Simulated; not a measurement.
# How long does PBE0 take for C20H6F6N6S6?

C20H6F6N6S6 has 44 atoms, and is taken here with a charge of +1 and with spin multiplicity 2. A run at the PBE0-D4/def2-SVP level (586 basis functions) took 8.0 s, on one NVIDIA H100 GPU and 2 threads of an AMD EPYC 7R13 (Zen 3). Every run below took under a minute.

Neighbour distances include: C–S 1.74 to 1.77 Å, C–F 1.34 to 1.35 Å, C–N 1.31 to 1.36 Å, C–C 1.39 to 1.51 Å. Single points, run with an electronic-structure code. Settings: def2-SVP (586 functions); unrestricted; no search from other starts; density fitting. Each run used one NVIDIA H100 GPU and 2 threads of an AMD EPYC 7R13 (Zen 3).
- PBE-D4 (started from an earlier run): 5.0 s; energy −4077.50069 hartree
- PBE0-D4: 8.0 s; energy −4077.65222 hartree
- r²SCAN0-D4 (started from an earlier run): 24 s; energy −4078.96110 hartree

No ratio to PBE-D4 is drawn for PBE0-D4 or r²SCAN0-D4, because of different settings or a start from an earlier run.

The PBE0-D4 run was launched with `dft run in.yaml --threads 2 --pin off --events-out ev --progress --plain --max-ram 31744MiB --backend cuda --devices 0, --max-vram 18GiB`.

Each time is the wall time of a single run on a host shared with other jobs, which makes it rough. Other jobs may have used the GPU too. The program was a development build of December 2026, and later builds may differ in speed. The results hold for the settings shown, and need not be converged.
